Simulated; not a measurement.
# How long does CCSD(T) take for C5H8O2?

C5H8O2 (SMILES C=CC1OCC1O) has 15 atoms, and is taken here as neutral and with spin multiplicity 1. A run at the CCSD(T)/def2-SVP level (138 basis functions) took 15 s, on 2 threads of an Intel Xeon 6975P-C (Granite Rapids). Every run below took under a minute.

Neighbour distances: C–O 1.38 to 1.43 Å, C–C 1.33 to 1.55 Å, O–H 0.96 Å, C–H 1.09 to 1.11 Å. Single points, run with an electronic-structure code. Each one ran with 2 threads of an Intel Xeon 6975P-C (Granite Rapids).

| Method | Basis | Energy (hartree) | Correlation energy (hartree) | HOMO–LUMO gap (eV) | Dipole (D) | Wall time | Notes |
| --- | --- | --- | --- | --- | --- | --- | --- |
| PBE0 | def2-SVPD (210 functions) | −345.10153 | – | 7.30 | 0.71 | 4.8 s | also forces |
| MP2 | def2-TZVPP (329 functions) | −345.07843 | −1.29055 | – | – | 8.4 s | 7 frozen orbitals |
| CCSD(T) | def2-SVP (138 functions) | −344.52180 | −1.13306 | – | – | 15 s | 7 frozen orbitals |

No ratio to PBE0/def2-SVPD is drawn for MP2/def2-TZVPP or CCSD(T)/def2-SVP, since the runs differ in settings.

Another geometry was used too. Neighbour distances: C–O 1.39 to 1.43 Å, C–C 1.32 to 1.56 Å, O–H 0.97 Å, C–H 1.08 to 1.10 Å. Single point, run with an electronic-structure code. Settings: def2-SVP (138 functions); no search from other starts. r²SCAN-D4 took 1.7 s on 2 threads of an Intel Xeon 6975P-C (Granite Rapids). Result: energy −345.26369 hartree, HOMO–LUMO gap 5.11 eV.

The CCSD(T)/def2-SVP run was launched with `dft run input.yaml --threads 2 --pin off --max-ram 5220MiB --events-out events.jsonl --progress --plain --runs-dir runs`.

Times are wall-clock times, each measured once on a shared host, where other jobs can slow it. The times of the program are those of a development build of December 2026. Unless noted, its times include a search for a lower state from other starts. The results hold for the settings shown, and need not be converged.
